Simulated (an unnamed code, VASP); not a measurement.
# Timings for KBF4: PBE, HSE06 and more

The system is a periodic cell of composition KBF4. A run at the HSE06 level (24 atoms, 2×4×2 k mesh) needed 2.6 min in the unnamed code, on 6 threads of an Intel Xeon 6975P-C (Granite Rapids). Every run below took under five minutes.

Cell: 24 atoms, space group Pnma, edges of 8.584, 5.384 and 6.964 Å, angles of 90°, 13.41 Å³ per atom. Single points with forces, stress, DOS, Bader charges, populations and fields on a grid, computed with the unnamed code. Settings: no spin polarisation. Each run used 6 threads of an Intel Xeon 6975P-C (Granite Rapids).

| Method | Basis | k mesh | Gap (eV) | Pressure (GPa) | Largest force (eV/Å) | Wall time | Notes |
| --- | --- | --- | --- | --- | --- | --- | --- |
| r²SCAN | PAW (an earlier set), 500 eV | 4×6×4 | 9.23 | 0.0 | 0.006 | 56 s | also bands on a path |
| HSE06 | PAW (an earlier set), 420 eV | 2×4×2 | 10.64 | 0.7 | 0.241 | 2.6 min | also bands on a path |
| PBE0 | PAW (an earlier set), 420 eV | 2×4×2 | 11.43 | 0.7 | 0.235 | 72 s |  |

No ratio to r²SCAN is drawn for HSE06 or PBE0, since the runs differ in settings.

Starting cell: 24 atoms, space group Pnma, edges of 8.659, 5.480 and 7.030 Å, angles of 90°, 13.90 Å³ per atom. Relaxation of cell and atoms, run with the unnamed code. Settings: plane waves to 500 eV with PAW (an earlier set); a 4×4×4 k mesh; no spin polarisation. r²SCAN took 80 s on 6 threads of an Intel Xeon 6975P-C (Granite Rapids). Result: relaxed volume 13.41 Å³/atom, gap 9.23 eV.

Cell: 24 atoms, space group Pnma, edges of 8.659, 5.480 and 7.030 Å, angles of 90°, 13.90 Å³ per atom. Single point with forces, stress and field gradients, computed with VASP 6.6.1. Settings: plane waves to 520 eV with PAW (B, F, K_sv); a 3×4×3 k mesh; no spin polarisation; PBE. Result: gap 8.17 eV, pressure 1.7 GPa, largest force 0.193 eV/Å.

A busy host probably lengthened the run of PBE.

The HSE06 run was launched with `dft run input.yaml --threads 6 --pin off --max-ram 14336MiB --backend cpu --events-out ev --progress --plain --runs-dir out`.

Each time is the wall time of a single run on a host shared with other jobs, which makes it rough. The times of the unnamed code are those of a development build of December 2026. Gaps are read on the k mesh, which can miss the band edges. The results hold for the settings shown, and need not be converged.
